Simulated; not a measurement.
C2HF3S: results and run times by method

C2HF3S (SMILES FC1SC1(F)F) has 7 atoms, and is taken here as neutral and with spin multiplicity 1. A run at the CCSD(T)/def2-SVP level (93 basis functions) needed 14 s, on 1 thread of an Intel Xeon at 2.7 GHz. Every run below took under a minute.

Neighbour distances: C–S 1.79 to 1.82 Å, C–F 1.32 to 1.34 Å, C–C 1.47 Å, C–H 1.10 Å. Single points, computed with an electronic-structure code. Hardware for each run: 1 thread of an Intel Xeon at 2.7 GHz.

Method   Basis                       Energy (hartree)  Correlation energy (hartree)  Wall time  Notes
MP2      def2-TZVPP (211 functions)  −773.51372        −1.23022                      11 s       10 frozen orbitals
CCSD(T)  def2-SVP (93 functions)     −772.66886        −0.99119                      14 s       10 frozen orbitals

No ratio is drawn from the two times, since the runs differ in settings.

Another geometry was used too. Neighbour distances: C–S 1.79 to 1.81 Å, C–F 1.33 to 1.34 Å, C–C 1.49 Å, C–H 1.09 Å. Single point, computed with an electronic-structure code. Settings: def2-SVP (93 functions); no search from other starts. r²SCAN-D4 took 2.2 s on 1 thread of an Intel Xeon at 2.7 GHz. Result: energy −773.88173 hartree, HOMO–LUMO gap 5.81 eV.

The CCSD(T)/def2-SVP run was launched with:
    dft run input.yaml --threads 1 --pin off --max-ram 2610MiB --events-out events.jsonl --progress --plain --runs-dir runs

Times are wall-clock times, each measured once on a host shared with other jobs, which makes it rough. The program was a development build of December 2026, and later builds may differ in speed. Unless noted, its times include a search for a lower state from other starts. The results hold for the settings shown, and need not be converged.
